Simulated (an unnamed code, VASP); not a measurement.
# Si2S: results and run times by method

The system is a crystal of composition Si2S. A relaxation of cell and atoms at the r²SCAN level (6 atoms, 6×6×2 k mesh) finished in 62 min in VASP, with 1 MPI rank on an Intel Xeon Platinum 8259CL (Cascade Lake).

Starting cell: 6 atoms, space group P6_3/mmc, edges of 3.049, 3.049 and 11.860 Å, angles of 90°, 90° and 120°, 15.91 Å³ per atom. Relaxation of cell and atoms, computed with VASP 6.6.1. Settings: plane waves to 600 eV with PAW (S, Si); a 6×6×2 k mesh; no spin polarisation. r²SCAN took 62 min with 1 MPI rank on an Intel Xeon Platinum 8259CL (Cascade Lake). Result: relaxed volume 15.94 Å³/atom, no gap.

The time of r²SCAN includes a first step with PBE, which took 26 s.

Starting cell: 6 atoms, space group P6_3/mmc, edges of 3.340, 3.340 and 9.677 Å, angles of 90°, 90° and 120°, 15.58 Å³ per atom. Relaxation of cell and atoms, run with the unnamed code. Settings: plane waves to 420 eV with PAW; a 12×12×4 k mesh; no spin polarisation; PBEsol on 1 thread of a virtual AMD Turin (Zen 5). Result: relaxed volume 15.60 Å³/atom, no gap.

Each step of the r²SCAN run was launched with `mpirun -np 1 vasp_std > vasp.out`.

Times are wall-clock times, each measured once on a shared host, where other jobs can slow it. The results hold for the settings shown, and need not be converged.
